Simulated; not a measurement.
# C3H8B2O: results and run times by method

C3H8B2O (SMILES BC1COC1B) has 14 atoms, and is taken here as neutral and with spin multiplicity 1. A run at the CCSD(T)/def2-SVP level (124 basis functions) needed 11 s, on 2 threads of an Intel Xeon 6975P-C (Granite Rapids). Every run below took under a minute.

Neighbour distances include: C–O 1.42 to 1.44 Å, C–C 1.54 to 1.63 Å, B–C 1.54 Å, C–H 1.10 to 1.11 Å. Single points, run with an electronic-structure code. Each run used 2 threads of an Intel Xeon 6975P-C (Granite Rapids).
- MP2 (def2-TZVPP, 298 functions; 6 frozen orbitals): 9.9 s; energy −243.42921 hartree, correlation energy −0.94457 hartree
- CCSD(T) (def2-SVP, 124 functions; 6 frozen orbitals): 11 s; energy −243.06412 hartree, correlation energy −0.85423 hartree

No cost ratio is given, since the runs differ in settings.

Another geometry was used too. Neighbour distances include: C–O 1.42 to 1.44 Å, C–C 1.54 to 1.59 Å, B–C 1.56 to 1.57 Å, C–H 1.09 to 1.10 Å. Single point, run with an electronic-structure code. Settings: def2-SVP (124 functions); no search from other starts. r²SCAN-D4 took 1.6 s on 2 threads of an Intel Xeon 6975P-C (Granite Rapids). Result: energy −243.60977 hartree, HOMO–LUMO gap 2.74 eV.

The CCSD(T)/def2-SVP run was launched with `dft run input.yaml --threads 2 --pin off --max-ram 5220MiB --events-out events.jsonl --progress --plain --runs-dir runs`.

Times are wall-clock times, each measured once on a shared host, where other jobs can slow it. The program was a development build of December 2026, and later builds may differ in speed. Unless noted, its times include a search for a lower state from other starts. The results hold for the settings shown, and need not be converged.
